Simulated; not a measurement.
Si3HOF at 2 levels of theory: results, times and hardware

Si3HOF (SMILES F[Si]1=[SiH][Si]O1) has 6 atoms, and is taken here as neutral and with spin multiplicity 1. A run at the r²SCAN-D4/def2-SVP level (87 basis functions) finished in 1.8 s, on 1 thread of an Intel Xeon 6975P-C (Granite Rapids). Every run below took under ten seconds.

Neighbour distances: Si–Si 2.30 to 2.45 Å, Si–F 1.65 Å, Si–O 1.65 to 1.66 Å, Si–H 1.51 Å. Single points, computed with an electronic-structure code. Each run used 1 thread of an Intel Xeon 6975P-C (Granite Rapids).

Method     Basis                    Energy (hartree)  HOMO–LUMO gap (eV)  Wall time  Notes
r²SCAN-D4  def2-SVP (87 functions)  −1043.56598       0.66                1.8 s      no search from other starts
HF         STO-3G (38 functions)    −1029.17791       –                   0.24 s

No cost ratio is given, since the runs differ in settings.

The r²SCAN-D4/def2-SVP run was launched with:
    dft run input.yaml --threads 1 --pin off --max-ram 2610MiB --events-out events.jsonl --progress --plain --runs-dir runs

Times are wall-clock times, each measured once on a shared host, where other jobs can slow it. The times of the program are those of a development build of December 2026. Unless noted, its times include a search for a lower state from other starts. The results hold for the settings shown, and need not be converged.
